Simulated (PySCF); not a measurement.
What B97-D and PBE0 cost for C6H12S

C6H12S (SMILES CCC1CCCS1) has 19 atoms, and is taken here as neutral and with spin multiplicity 1. An NMR calculation at the PBE0/pcSseg-1 level (186 basis functions) took 26 s in PySCF, on 1 thread of an Arm Neoverse V2.

Neighbour distances: C–S 1.83 to 1.85 Å, C–C 1.52 to 1.53 Å, C–H 1.09 Å. NMR calculations, run with PySCF 2.14.0 (with in-house routines). Settings: pcSseg-1 (186 functions); density fitting.

Method  Mean C shielding (ppm)  Mean H shielding (ppm)  HOMO–LUMO gap (eV)  Wall time  Hardware                   Notes
B97-D   141.9                   29.87                   5.07                40 s       1 thread, Arm Neoverse V1  also field gradients
PBE0    149.2                   29.84                   7.20                26 s       1 thread, Arm Neoverse V2  also field gradients
ωB97X   153.7                   30.02                   11.74               40 s       1 thread, Arm Neoverse V2

No ratio to B97-D is drawn for PBE0 or ωB97X, since the runs differ in hardware and settings.

Times are wall-clock times, each measured once on a host shared with other jobs, which makes it rough. The results hold for the settings shown, and need not be converged.
